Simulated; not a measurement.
How long does CCSD(T) take for CH6AlIn?

CH6AlIn has 9 atoms, and is taken here as neutral and with spin multiplicity 1. A run at the CCSD(T)/def2-TZVP level (154 basis functions) took 12 s, on 2 threads of an Intel Xeon 6975P-C (Granite Rapids). Every run below took under a minute.

Neighbour distances: In–Al 3.07 Å, Al–C 1.98 Å, Al–H 1.61 to 1.72 Å, C–H 1.11 Å. Single points, run with an electronic-structure code. Settings: core potential. Each one ran with 2 threads of an Intel Xeon 6975P-C (Granite Rapids).

Method   Basis                       Energy (hartree)  Correlation energy (hartree)  HOMO–LUMO gap (eV)  Dipole (D)  Wall time  Notes
PBE0     def2-TZVPD (190 functions)  −474.14252        –                             4.84                3.67        3.6 s      also forces
CCSD(T)  def2-TZVP (154 functions)   −473.11433        −0.59431                      –                   –           12 s       10 frozen orbitals

No ratio is drawn from the two times, since the runs differ in settings.

Another geometry was used too. Neighbour distances: In–Al 2.83 Å, Al–C 1.98 Å, Al–H 1.68 Å, C–H 1.10 Å. Single point, computed with an electronic-structure code. Settings: def2-SVP (88 functions); no search from other starts; core potential. r²SCAN-D4 took 0.80 s on 2 threads of an Intel Xeon 6975P-C (Granite Rapids). Result: energy −474.19345 hartree, HOMO–LUMO gap 4.60 eV.

The CCSD(T)/def2-TZVP run was launched with:
    dft run input.yaml --threads 2 --pin off --max-ram 4350MiB --events-out events.jsonl --progress --plain --runs-dir runs

Times are wall-clock times, each measured once on a shared host, where other jobs can slow it. The times of the program are those of a development build of December 2026. Unless noted, its times include a search for a lower state from other starts. Results belong to these settings; their convergence is not shown here.
